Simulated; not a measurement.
The cost of calculations on C2H4BCl

C2H4BCl has 8 atoms, and is taken here as neutral and with spin multiplicity 1. A run at the CCSD(T)/def2-TZVPP level (191 basis functions) needed 55 s, on 2 threads of an Arm Neoverse V1. Every run below took under a minute.

Neighbour distances include: B–Cl 1.74 Å, C–C 1.45 Å, B–C 1.30 Å, Cl–H 1.33 Å. Single points, computed with an electronic-structure code. Settings: def2-TZVPP (191 functions). Each run used 2 threads of an Arm Neoverse V1.

Method     Energy (hartree)  Correlation energy (hartree)  HOMO–LUMO gap (eV)  Wall time  Notes
PBE-D4     −563.21969        –                             –                   1.9 s
r²SCAN-D4  −563.44894        –                             –                   4.4 s
B3LYP-D4   −563.57777        –                             –                   2.5 s
PBE0-D4    −563.26201        –                             3.55                2.8 s
ωB97M-V    −563.46199        –                             –                   8.5 s
CCSD(T)    −562.80740        −0.71179                      –                   55 s       8 frozen orbitals

On like hardware and at like settings, r²SCAN-D4 took about 2.3 times as long as PBE-D4, ωB97M-V about 4.5 times and CCSD(T) about 29 times.

The CCSD(T) run was launched with:
    dft run in.yaml --threads 2 --pin off --events-out ev --progress --plain --max-ram 4352MiB

Times are wall-clock times, each measured once on a shared host, where other jobs can slow it. The program was a development build of December 2026, and later builds may differ in speed. Unless noted, its times include a search for a lower state from other starts. Results belong to these settings; their convergence is not shown here.
